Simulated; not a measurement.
Timings for C7H3NO: r²SCAN, CCSD(T) and more

C7H3NO (SMILES C#Cc1cc(C#C)on1) has 12 atoms, and is taken here as neutral and with spin multiplicity 1. A run at the CCSD(T)/def2-SVP level (141 basis functions) needed 32 s, on 4 threads of an Arm Neoverse V1. Every run below took under a minute.

Neighbour distances include: N–O 1.36 Å, C–O 1.36 Å, C–N 1.33 Å, C–C 1.21 to 1.43 Å. Single points, run with an electronic-structure code. Each one ran with 4 threads of an Arm Neoverse V1.

Method   Basis                       Energy (hartree)  Correlation energy (hartree)  Wall time  Notes
MP2      def2-TZVPP (321 functions)  −397.56476        −1.49058                      9.6 s      9 frozen orbitals
CCSD(T)  def2-SVP (141 functions)    −396.92992        −1.31111                      32 s       9 frozen orbitals

No cost ratio is given, since the runs differ in settings.

Another geometry was used too. Neighbour distances include: N–O 1.34 Å, C–O 1.35 Å, C–N 1.31 Å, C–C 1.20 to 1.42 Å. Single point, run with an electronic-structure code. Settings: def2-SVP (141 functions); no search from other starts. r²SCAN-D4 took 1.8 s on 4 threads of an Arm Neoverse V1. Result: energy −397.80119 hartree.

The CCSD(T)/def2-SVP run was launched with:
    dft run input.yaml --threads 4 --pin off --max-ram 7830MiB --events-out events.jsonl --progress --plain --runs-dir runs

Times are wall-clock times, each measured once on a host shared with other jobs, which makes it rough. The times of the program are those of a development build of December 2026. Unless noted, its times include a search for a lower state from other starts. Results belong to these settings; their convergence is not shown here.
